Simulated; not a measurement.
C3H11BSSi at 3 levels of theory: results, times and hardware

C3H11BSSi (SMILES CCSBC[SiH3]) has 17 atoms, and is taken here as neutral and with spin multiplicity 1. A run at the CCSD(T)/def2-SVP level (147 basis functions) needed 27 s, on 4 threads of an Arm Neoverse V1. Every run below took under a minute.

Neighbour distances include: C–S 1.85 Å, B–S 1.78 Å, Si–C 1.91 Å, C–C 1.52 Å. Single points, computed with an electronic-structure code. Hardware for each run: 4 threads of an Arm Neoverse V1.

Method   Basis                       Energy (hartree)  Correlation energy (hartree)  Wall time  Notes
MP2      def2-TZVPP (362 functions)  −832.19914        −0.93923                      11 s       14 frozen orbitals
CCSD(T)  def2-SVP (147 functions)    −831.73538        −0.87008                      27 s       14 frozen orbitals

No cost ratio is given, since the runs differ in settings.

Another geometry was used too. Neighbour distances include: C–S 1.84 Å, B–S 1.77 Å, Si–C 1.91 Å, C–C 1.52 Å. Single point, run with an electronic-structure code. Settings: def2-SVP (147 functions); no search from other starts. r²SCAN-D4 took 2.3 s on 4 threads of an Arm Neoverse V1. Result: energy −833.03341 hartree.

The CCSD(T)/def2-SVP run was launched with:
    dft run input.yaml --threads 4 --pin off --max-ram 7830MiB --events-out events.jsonl --progress --plain --runs-dir runs

Each time is the wall time of a single run on a host shared with other jobs, which makes it rough. The program was a development build of December 2026, and later builds may differ in speed. Unless noted, its times include a search for a lower state from other starts. The results hold for the settings shown, and need not be converged.
